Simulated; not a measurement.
# What PBE and MP2 cost for C24H8MnN16

C24H8MnN16 has 49 atoms, and is taken here as neutral and with spin multiplicity 6, which need not be its ground state. A run at the MP2/def2-SVP level (631 basis functions) took 18 s, on one NVIDIA H100 GPU and 4 threads of an AMD EPYC 7R13 (Zen 3), building on an earlier run. Every run below took under a minute.

Neighbour distances: Mn–N 1.96 Å, C–N 1.31 to 1.41 Å, C–C 1.41 to 1.46 Å, C–H 1.10 Å. Single points, computed with an electronic-structure code. Settings: unrestricted; no search from other starts. Hardware for each run: one NVIDIA H100 GPU and 4 threads of an AMD EPYC 7R13 (Zen 3).

| Method | Basis | Energy (hartree) | Correlation energy (hartree) | Wall time | Notes |
| --- | --- | --- | --- | --- | --- |
| PBE-D4 | def2-TZVP (1333 functions) | −2944.98152 | – | 21 s | density fitting; started from an earlier run |
| revPBE-D4 | def2-TZVP (1333 functions) | −2946.88583 | – | 16 s | density fitting; started from an earlier run |
| r²SCAN-D4 | def2-TZVP (1333 functions) | −2946.24093 | – | 25 s | density fitting; started from an earlier run |
| HF | STO-3G (226 functions) | −2900.24511 | – | 3.9 s |  |
| PBE0-D4 | def2-TZVP (1333 functions) | −2944.96431 | – | 26 s | density fitting; started from an earlier run |
| r²SCANh-D4 | def2-TZVP (1333 functions) | −2946.10148 | – | 41 s | density fitting; started from an earlier run |
| MP2 | def2-SVP (631 functions) | −2938.53783 | −5.49145 | 18 s | 45 frozen orbitals; started from an earlier run |

No ratio to PBE-D4/def2-TZVP is drawn for the higher levels, because of different settings or a start from an earlier run. ⟨S²⟩ of the unrestricted determinant reaches 14.12, against 8.75 for a pure spin state.

The MP2/def2-SVP run was launched with `dft run in.yaml --threads 4 --pin off --events-out ev --progress --plain --max-ram 46080MiB --backend cuda --devices 0, --max-vram 37GiB`.

Times are wall-clock times, each measured once on a shared host, where other jobs can slow it. Other jobs may have used the GPU too. The times of the program are those of a development build of December 2026. The results hold for the settings shown, and need not be converged.
